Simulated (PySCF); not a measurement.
# C3H4F5NSi at 2 levels of theory: results, times and hardware

C3H4F5NSi (SMILES FC(F)(F)C(F)(F)C=N[SiH3]) has 14 atoms, and is taken here as neutral and with spin multiplicity 1. An NMR calculation at the PBE0/pcSseg-1 level (197 basis functions) took 33 s in PySCF, on 1 thread of an Arm Neoverse V1.

Neighbour distances include: Si–N 1.73 Å, C–F 1.33 to 1.35 Å, C–N 1.23 Å, C–C 1.53 to 1.55 Å. NMR calculations, run with PySCF 2.14.0 (with in-house routines). Settings: density fitting. Hardware for each run: 1 thread of an Arm Neoverse V1.
- HCTH407 (def2-SVP, 164 functions; continuum solvent, dichloromethane): 12 s; mean C shielding 59.6 ppm, mean H shielding 25.73 ppm, HOMO–LUMO gap 3.62 eV
- PBE0 (pcSseg-1, 197 functions; also field gradients): 33 s; mean C shielding 51.1 ppm, mean H shielding 25.63 ppm, HOMO–LUMO gap 6.01 eV

No cost ratio is given, since the runs differ in settings.

Each time is the wall time of a single run on a host shared with other jobs, which makes it rough. Results belong to these settings; their convergence is not shown here.
